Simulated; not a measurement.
# Timings for CH5Si2: r²SCAN, CCSD(T) and more

CH5Si2 (SMILES C[Si]=[SiH2]) has 8 atoms, and is taken here as neutral and with spin multiplicity 2. A run at the CCSD(T)/def2-SVP level (75 basis functions) finished in 9.0 s, on 1 thread of an Arm Neoverse V2. Every run below took under a minute.

Neighbour distances: Si–Si 2.28 Å, Si–C 1.91 Å, Si–H 1.50 Å, C–H 1.10 Å. Single points, computed with an electronic-structure code. Settings: unrestricted. Hardware for each run: 1 thread of an Arm Neoverse V2.
- MP2 (def2-TZVPP, 185 functions; 11 frozen orbitals): 12 s; energy −618.97127 hartree, correlation energy −0.37494 hartree
- CCSD(T) (def2-SVP, 75 functions; 11 frozen orbitals): 9.0 s; energy −618.72166 hartree, correlation energy −0.37228 hartree

No cost ratio is given, since the runs differ in settings. ⟨S²⟩ of the unrestricted determinant reaches 1.17, against 0.75 for a pure spin state. The T1 diagnostic reaches 0.045, so coupled cluster is less dependable here than usual.

Another geometry was used too. Neighbour distances: Si–Si 2.21 Å, Si–C 1.94 Å, Si–H 1.48 to 1.49 Å, C–H 1.09 Å. Single point, computed with an electronic-structure code. Settings: def2-SVP (75 functions); unrestricted; no search from other starts. r²SCAN-D4 took 4.5 s on 1 thread of an Arm Neoverse V2. Result: energy −619.70502 hartree.

The CCSD(T)/def2-SVP run was launched with `dft run input.yaml --threads 1 --pin off --max-ram 2610MiB --events-out events.jsonl --progress --plain --runs-dir runs`.

Each time is the wall time of a single run on a host shared with other jobs, which makes it rough. The times of the program are those of a development build of December 2026. Unless noted, its times include a search for a lower state from other starts. Results belong to these settings; their convergence is not shown here.
